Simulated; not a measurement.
What PBE and CCSD(T) cost for C4H4OS

C4H4OS (SMILES C=CSC#CO) has 10 atoms, and is taken here as neutral and with spin multiplicity 1. A run at the CCSD(T)/def2-TZVPP level (253 basis functions) finished in 4.8 min, on 4 threads of an Arm Neoverse N1. Every run below took under five minutes.

Neighbour distances include: C–S 1.67 to 1.76 Å, C–O 1.30 Å, C–C 1.21 to 1.33 Å, O–H 0.97 Å. Single points, computed with an electronic-structure code. Hardware for each run: 4 threads of an Arm Neoverse N1.

Method     Basis                       Energy (hartree)  Correlation energy (hartree)  HOMO–LUMO gap (eV)  Dipole (D)  Wall time  Notes
PBE-D4     def2-TZVPP (253 functions)  −627.80034        –                             4.02                2.20        3.8 s      also forces
r²SCAN-D4  def2-TZVPP (253 functions)  −628.08147        –                             4.39                2.25        7.5 s      also forces
PBE0-D4    def2-TZVPP (253 functions)  −627.83563        –                             6.03                –           4.8 s
ωB97M-V    def2-TZVPP (253 functions)  −628.13157        –                             9.94                2.15        17 s       also forces
ωB97X-V    def2-TZVPP (253 functions)  −628.09867        –                             10.39               –           12 s
B2PLYP     def2-TZVPP (253 functions)  −627.92601        –                             –                   –           9.0 s      10 frozen orbitals
MP2        def2-QZVPP (475 functions)  −627.30195        −1.10034                      –                   –           37 s       10 frozen orbitals
CCSD(T)    def2-TZVPP (253 functions)  −627.28979        −1.10915                      –                   –           4.8 min    10 frozen orbitals

With matching settings and hardware, r²SCAN-D4/def2-TZVPP took about 2.0 times as long as PBE-D4/def2-TZVPP, and ωB97M-V/def2-TZVPP about 4.5 times. No ratio to PBE-D4/def2-TZVPP is drawn for the other higher levels, since the runs differ in settings.

The CCSD(T)/def2-TZVPP run was launched with:
    dft run in.yaml --threads 4 --pin off --events-out ev --progress --plain --max-ram 10444MiB

Times are wall-clock times, each measured once on a shared host, where other jobs can slow it. The program was a development build of December 2026, and later builds may differ in speed. Unless noted, its times include a search for a lower state from other starts. Results belong to these settings; their convergence is not shown here.
